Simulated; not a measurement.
# How long does r²SCAN take for KNaMg2F6?

The system is a crystal of composition KNaMg2F6. A run at the r²SCAN level (10 atoms, 6×6×6 k mesh) took 38 s, on 2 threads of an Arm Neoverse N1. Every run below took under a minute.

Cell: 10 atoms, space group Fm-3m, edges of 5.668 Å, angles of 60°, 12.87 Å³ per atom. Single points with forces and stress, computed with an electronic-structure code. Settings: no spin polarisation.

| Method | Basis | k mesh | Gap (eV) | Pressure (GPa) | Wall time | Hardware | Notes |
| --- | --- | --- | --- | --- | --- | --- | --- |
| PBE | PAW, 420 eV | 4×4×4 | 6.30 | 0.0 | 1.9 s | 1 thread, virtual AMD Turin (Zen 5) |  |
| r²SCAN | PAW, 500 eV | 6×6×6 | 7.20 | −3.7 | 38 s | 2 threads, Arm Neoverse N1 | also Bader charges and fields on a grid |

No cost ratio is given, since the runs differ in hardware and settings.

The r²SCAN run was launched with `dft run input.yaml --threads 2 --pin off --max-ram 4096MiB --backend cpu --events-out ev --progress --plain --runs-dir out`.

Times are wall-clock times, each measured once on a shared host, where other jobs can slow it. The program was a development build of December 2026, and later builds may differ in speed. Gaps are read on the k mesh, which can miss the band edges. The results hold for the settings shown, and need not be converged.
